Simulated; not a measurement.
# The cost of calculations on WP

The system is a crystal of composition WP. A relaxation of cell and atoms at the r²SCAN level (8 atoms, 6×12×6 k mesh) took 2.4 min, on 4 threads of an Arm Neoverse V2. Every run below took under five minutes.

Starting cell: 8 atoms, space group Pnma, edges of 5.757, 3.268 and 6.252 Å, angles of 90°, 14.70 Å³ per atom. Relaxations of cell and atoms, computed with an electronic-structure code. Settings: a 6×12×6 k mesh; no spin polarisation. Each one ran with 4 threads of an Arm Neoverse V2.

| Method | Basis | Relaxed volume (Å³/atom) | Gap (eV) | Wall time |
| --- | --- | --- | --- | --- |
| LDA | PAW, 420 eV | 14.07 | none | 74 s |
| PBEsol | PAW, 420 eV | 14.28 | none | 61 s |
| r²SCAN | PAW, 500 eV | 14.54 | none | 2.4 min |

No ratio to LDA is drawn for r²SCAN, since the runs differ in settings.

The r²SCAN run was launched with `dft run input.yaml --threads 4 --pin off --max-ram 10240MiB --backend cpu --events-out ev --progress --plain --runs-dir out`.

Times are wall-clock times, each measured once on a shared host, where other jobs can slow it. The program was a development build of December 2026, and later builds may differ in speed. The results hold for the settings shown, and need not be converged.
